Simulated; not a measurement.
The cost of calculations on CH7BGeSi

CH7BGeSi has 11 atoms, and is taken here as neutral and with spin multiplicity 1. A run at the r²SCAN-D4/def2-SVP level (113 basis functions) needed 1.1 s, on 2 threads of an Intel Xeon 6975P-C (Granite Rapids).

Neighbour distances include: Ge–C 2.05 Å, Si–C 1.90 Å, B–C 1.53 Å, Ge–H 1.65 Å. Single points, run with an electronic-structure code. Each one ran with 2 threads of an Intel Xeon 6975P-C (Granite Rapids).

Method     Basis                     Energy (hartree)  HOMO–LUMO gap (eV)  Wall time  Notes
r²SCAN-D4  def2-SVP (113 functions)  −2433.11432       2.19                1.1 s      no search from other starts
HF         STO-3G (44 functions)     −2403.14266       –                   0.16 s

No ratio is drawn from the two times, since the runs differ in settings.

The r²SCAN-D4/def2-SVP run was launched with:
    dft run input.yaml --threads 2 --pin off --max-ram 4350MiB --events-out events.jsonl --progress --plain --runs-dir runs

Each time is the wall time of a single run on a shared host, where other jobs can slow it. The program was a development build of December 2026, and later builds may differ in speed. Unless noted, its times include a search for a lower state from other starts. The results hold for the settings shown, and need not be converged.
